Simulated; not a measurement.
# How long does r²SCAN take for CHBF2Ge?

CHBF2Ge (SMILES FB[C](F)=[Ge]) has 6 atoms, and is taken here as neutral and with spin multiplicity 1. A run at the r²SCAN-D4/def2-SVP level (93 basis functions) finished in 2.9 s, on 1 thread of an Arm Neoverse V1. Every run below took under ten seconds.

Neighbour distances include: Ge–C 1.87 Å, C–F 1.37 Å, B–F 1.40 Å, B–C 1.49 Å. Single points, computed with an electronic-structure code. Each run used 1 thread of an Arm Neoverse V1.

| Method | Basis | Energy (hartree) | Wall time | Notes |
| --- | --- | --- | --- | --- |
| r²SCAN-D4 | def2-SVP (93 functions) | −2339.62878 | 2.9 s | no search from other starts |
| HF | STO-3G (39 functions) | −2310.14199 | 0.30 s |  |

No cost ratio is given, since the runs differ in settings.

The r²SCAN-D4/def2-SVP run was launched with `dft run input.yaml --threads 1 --pin off --max-ram 2610MiB --events-out events.jsonl --progress --plain --runs-dir runs`.

Times are wall-clock times, each measured once on a shared host, where other jobs can slow it. The times of the program are those of a development build of December 2026. Unless noted, its times include a search for a lower state from other starts. Results belong to these settings; their convergence is not shown here.
